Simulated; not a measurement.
# The cost of calculations on C2H6BrFSi

C2H6BrFSi (SMILES C[SiH](Br)CF) has 11 atoms, and is taken here as neutral and with spin multiplicity 1. A run at the CCSD(T)/def2-SVP level (122 basis functions) took 52 s, on 2 threads of an Intel Xeon at 2.5 GHz (Skylake/Cascade Lake).

Neighbour distances include: Si–Br 2.24 Å, Si–C 1.86 to 1.90 Å, C–F 1.40 Å, Si–H 1.49 Å. Single points, computed with an electronic-structure code. Each run used 2 threads of an Intel Xeon at 2.5 GHz (Skylake/Cascade Lake).
- MP2 (def2-TZVPP, 267 functions; 17 frozen orbitals): 29 s; energy −3041.15399 hartree, correlation energy −0.99404 hartree
- CCSD(T) (def2-SVP, 122 functions; 17 frozen orbitals): 52 s; energy −3040.38465 hartree, correlation energy −0.85994 hartree

No ratio is drawn from the two times, since the runs differ in settings.

Another geometry was used too. Neighbour distances include: Si–Br 2.23 Å, Si–C 1.89 to 1.91 Å, C–F 1.38 Å, Si–H 1.46 Å. Single point, computed with an electronic-structure code. Settings: def2-SVP (122 functions); no search from other starts. r²SCAN-D4 took 5.1 s on 2 threads of an Intel Xeon at 2.5 GHz (Skylake/Cascade Lake). Result: energy −3042.69657 hartree, HOMO–LUMO gap 6.67 eV.

The CCSD(T)/def2-SVP run was launched with `dft run input.yaml --threads 2 --pin off --max-ram 5220MiB --events-out events.jsonl --progress --plain --runs-dir runs`.

Times are wall-clock times, each measured once on a host shared with other jobs, which makes it rough. The times of the program are those of a development build of December 2026. Unless noted, its times include a search for a lower state from other starts. Results belong to these settings; their convergence is not shown here.
